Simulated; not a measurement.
# How long does CCSD(T) take for CH6BLiSi?

CH6BLiSi has 10 atoms, and is taken here as neutral and with spin multiplicity 1. A run at the CCSD(T)/def2-TZVPP level (207 basis functions) took 60 s, on 2 threads of an Arm Neoverse V2. Every run below took under five minutes.

Neighbour distances include: B–Si 1.89 Å, Li–Si 2.40 Å, B–C 1.61 Å, Li–C 2.20 Å. Single points, computed with an electronic-structure code. Settings: def2-TZVPP (207 functions). Each run used 2 threads of an Arm Neoverse V2.

| Method | Energy (hartree) | Correlation energy (hartree) | HOMO–LUMO gap (eV) | Wall time | Notes |
| --- | --- | --- | --- | --- | --- |
| PBE-D4 | −363.31329 | – | – | 2.6 s |  |
| r²SCAN-D4 | −363.51168 | – | – | 5.0 s |  |
| B3LYP-D4 | −363.63520 | – | – | 3.3 s |  |
| PBE0-D4 | −363.36008 | – | 3.92 | 3.3 s |  |
| ωB97M-V | −363.50289 | – | – | 11 s |  |
| CCSD(T) | −362.95791 | −0.54266 | – | 60 s | 7 frozen orbitals |

At the same numerical settings on the same kind of machine, r²SCAN-D4 took about 1.9 times as long as PBE-D4, ωB97M-V about 4.2 times and CCSD(T) about 23 times.

The CCSD(T) run was launched with `dft run in.yaml --threads 2 --pin off --events-out ev --progress --plain --max-ram 4352MiB`.

Times are wall-clock times, each measured once on a host shared with other jobs, which makes it rough. The program was a development build of December 2026, and later builds may differ in speed. Unless noted, its times include a search for a lower state from other starts. The results hold for the settings shown, and need not be converged.
